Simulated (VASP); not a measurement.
Timings for SmI: PBE, r²SCAN and more

The system is a crystal of composition SmI. A run at the r²SCAN level (2 atoms, 6×6×4 k mesh) took 2.5 min in VASP, with 1 MPI rank on an AMD EPYC (Zen 5).

Cell: 2 atoms, space group P-6m2, edges of 3.949, 3.949 and 4.577 Å, angles of 90°, 90° and 120°, 30.91 Å³ per atom. Single points with forces and stress, run with VASP 6.6.1. Settings: a 6×6×4 k mesh.

Method    Basis                Gap (eV)  Pressure (GPa)  Net moment (μB)  Wall time  Hardware                                          Notes
PBE       PAW (I, Sm), 600 eV  none      3.9             6.78             1.7 min    1 MPI rank, Intel Xeon Platinum 8375C (Ice Lake)  spin-polarised; also populations
PBEsol+U  PAW (I, Sm), 600 eV  none      2.8             –                58 s       1 MPI rank, Intel Xeon                            U = 8 eV on Sm; no spin polarisation
r²SCAN    PAW (I, Sm), 800 eV  none      2.2             –                2.5 min    1 MPI rank, AMD EPYC (Zen 5)                      no spin polarisation; also fields on a grid

No ratio to PBE is drawn for r²SCAN, since the runs differ in hardware and settings. The time of r²SCAN includes a first step with PBE, which took 56 s.

Each step of the r²SCAN run was launched with:
    mpirun -np 1 vasp_std > vasp.out

Each time is the wall time of a single run on a host shared with other jobs, which makes it rough. Some runs may not have reached the lowest state. Results belong to these settings; their convergence is not shown here.
